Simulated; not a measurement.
# What PBE and B3LYP cost for CH3MgOSi

CH3MgOSi has 7 atoms, and is taken here with a charge of +1 and with spin multiplicity 1. A run at the B3LYP-D4/def2-TZVPP level (178 basis functions) finished in 6.0 s, on 2 threads of an Arm Neoverse V1.

Neighbour distances include: Si–O 1.60 Å, Si–C 1.72 Å, Mg–O 1.79 Å, Si–H 1.47 Å. Single points, computed with an electronic-structure code. Settings: def2-TZVPP (178 functions). Each one ran with 2 threads of an Arm Neoverse V1.
- PBE-D4: 4.7 s; energy −604.11035 hartree
- r²SCAN-D4: 12 s; energy −604.39619 hartree
- B3LYP-D4: 6.0 s; energy −604.55939 hartree
- PBE0-D4: 7.0 s; energy −604.14618 hartree, HOMO–LUMO gap 0.97 eV
- ωB97M-V: 12 s; energy −604.42079 hartree

On like hardware and at like settings, r²SCAN-D4 took about 2.6 times as long as PBE-D4, and ωB97M-V about 2.5 times.

The B3LYP-D4 run was launched with `dft run in.yaml --threads 2 --pin off --events-out ev --progress --plain --max-ram 4352MiB`.

Times are wall-clock times, each measured once on a host shared with other jobs, which makes it rough. The times of the program are those of a development build of December 2026. Unless noted, its times include a search for a lower state from other starts. The results hold for the settings shown, and need not be converged.
